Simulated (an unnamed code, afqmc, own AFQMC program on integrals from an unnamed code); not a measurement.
# How long does full CI take for LiGa?

LiGa has 2 atoms, and is taken here as neutral and with spin multiplicity 1. A run at the full CI/cc-pVTZ level (73 basis functions) needed 9.5 s in the unnamed code, on 1 thread of an Arm Neoverse V1.

Neighbour distances: Li–Ga 2.88 Å. The geometry need not be a minimum. Single points, computed with the unnamed code.

| Method | Basis | Energy (hartree) | Correlation energy (hartree) | Wall time | Hardware | Notes |
| --- | --- | --- | --- | --- | --- | --- |
| PBE | cc-pVQZ (123 functions) | −1932.05300 | – | 23 s | 1 thread, Arm Neoverse V1 | unrestricted |
| r²SCAN | cc-pVQZ (123 functions) | −1932.34592 | – | 70 s | 1 thread, Arm Neoverse V1 | unrestricted |
| HF | cc-pVQZ (123 functions) | −1930.70980 | – | 19 s | 1 thread, Arm Neoverse V1 | unrestricted |
| B3LYP | cc-pVQZ (123 functions) | −1932.42827 | – | 28 s | 1 thread, Arm Neoverse V1 | unrestricted |
| PBE0 | cc-pVQZ (123 functions) | −1932.09291 | – | 23 s | 1 thread, Arm Neoverse V1 | unrestricted |
| ωB97M-V | cc-pVQZ (123 functions) | −1932.25291 | – | 45 s | 1 thread, Arm Neoverse V1 | unrestricted |
| B2PLYP | cc-pVQZ (123 functions) | −1931.93762 | – | 37 s | 1 thread, Arm Neoverse V1 | 15 frozen orbitals; unrestricted |
| MP2 | x2c-TZVPPall (67 functions) | −1950.01656 | −0.40324 | 0.51 s | 1 thread, Arm Neoverse V2 | no frozen orbitals |
| RPA@PBE | cc-pVQZ (123 functions) | −1930.82764 | −0.14517 | 35 s | 1 thread, Arm Neoverse V1 | 15 frozen orbitals; unrestricted |
| MRCISD+Q(2,2) | def2-mTZVP (44 functions) | −1930.73054 | – | 0.81 s | 1 thread, Arm Neoverse V2 | frozen core |
| CCSD(T) | cc-pVQZ (123 functions) | −1930.78275 | −0.08354 | 8.0 s | 1 thread, Arm Neoverse V1 | 15 frozen orbitals |
| CCSDT | pcseg-2 (58 functions) | −1930.74465 | −0.07909 | 2.9 s | 1 thread, Arm Neoverse V2 | 15 frozen orbitals |
| CCSDT(Q) | x2c-TZVPPall (67 functions) | −1949.69314 | −0.07982 | 21 s | 1 thread, Arm Neoverse V1 | 15 frozen orbitals; unrestricted; no search from other starts |
| full CI | cc-pVTZ (73 functions) | −1930.77844 | – | 9.5 s | 1 thread, Arm Neoverse V1 | 15 frozen orbitals |

No ratio to PBE/cc-pVQZ is drawn for the higher levels, because of different hardware or settings or searches for a lower state. ⟨S²⟩ of the unrestricted determinant reaches 0.83, against 0.00 for a pure spin state.

The geometry is the same as above. Single point, computed with afqmc (an in-house AFQMC program). Settings: cc-pVTZ (73 functions); 4 correlated electrons; integrals made beforehand. AFQMC/HF (phaseless, with the HF trial state; statistical error 1.59 millihartree) result: energy −1930.77835 hartree.

The full CI/cc-pVTZ run was launched with `dft run in.yaml --threads 1 --pin off --events-out ev --progress --plain --max-ram 1843MiB`.

Each time is the wall time of a single run on a shared host, where other jobs can slow it. The unnamed code was a development build of December 2026, and later builds may differ in speed. Unless noted, its times include a search for a lower state from other starts. Results belong to these settings; their convergence is not shown here.
